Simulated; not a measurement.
# The cost of calculations on La2Al3Ge

The system is a periodic cell of composition La2Al3Ge. A run at the r²SCAN level (24 atoms, 3×3×3 k mesh) took 23 s, on 8 threads of an Arm Neoverse V1. Every run below took under a minute.

Cell: 24 atoms, space group P-6m2, edges of 8.786, 8.786 and 8.847 Å, angles of 90°, 90° and 120°, 24.65 Å³ per atom. Single point with forces and stress, run with an electronic-structure code. Settings: plane waves to 420 eV with PAW; a 3×3×3 k mesh; no spin polarisation. PBE took 6.8 s on 8 threads of an Arm Neoverse V1. Result: no gap, pressure 0.1 GPa, largest force 0.026 eV/Å.

Another cell: 24 atoms, space group P-6m2, edges of 8.739, 8.739 and 8.951 Å, angles of 90°, 90° and 120°, 24.67 Å³ per atom. Single point with forces and stress, run with an electronic-structure code. Settings: plane waves to 500 eV with PAW; a 3×3×3 k mesh; no spin polarisation. r²SCAN took 23 s on 8 threads of an Arm Neoverse V1. Result: no gap, pressure 0.0 GPa, largest force 0.032 eV/Å.

The r²SCAN run was launched with `dft run input.yaml --threads 8 --pin off --max-ram 14336MiB --backend cpu --events-out ev --progress --plain --runs-dir out`.

Times are wall-clock times, each measured once on a host shared with other jobs, which makes it rough. The times of the program are those of a development build of December 2026. Results belong to these settings; their convergence is not shown here.
